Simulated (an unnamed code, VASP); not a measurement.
# Timings for FeSe: PBE and more

The system is a crystal of composition FeSe.

Starting cell: 4 atoms, space group P4/nmm, edges of 3.715, 3.715 and 6.162 Å, angles of 90°, 21.27 Å³ per atom. Relaxations of cell and atoms, run with the unnamed code. Further output: populations. Settings: a 12×12×8 k mesh; spin-polarised. Hardware for each run: 1 thread of an Arm Neoverse V1.
- PBE-D3(BJ) (plane waves to 420 eV with PAW): 18 min; relaxed volume 18.22 Å³/atom, no gap
- r²SCAN (plane waves to 500 eV with PAW): 42 min; relaxed volume 22.20 Å³/atom, gap 0.32 eV

No cost ratio is given, since the runs differ in settings.

Another cell: 4 atoms, space group P1, edges of 3.656, 3.673 and 5.364 Å, angles of 90.5°, 89.1° and 91.1°, 18.00 Å³ per atom. Single point with forces, stress and populations, computed with VASP 6.6.1. Settings: plane waves to 520 eV with PAW (Fe, Se); a 3×3×2 k mesh; spin-polarised. HSE06 result: gap 1.85 eV, pressure 19.5 GPa, largest force 2.248 eV/Å.

The forces show that the atoms are well away from equilibrium.

Each step of the HSE06 run was launched with `mpirun -np 1 vasp_std > vasp.out`.

Each time is the wall time of a single run on a host shared with other jobs, which makes it rough. The unnamed code was a development build of December 2026, and later builds may differ in speed. With spin, its times can include a search for a lower state. Gaps are read on the k mesh, which can miss the band edges. Some runs may not have reached the lowest state. The results hold for the settings shown, and need not be converged.
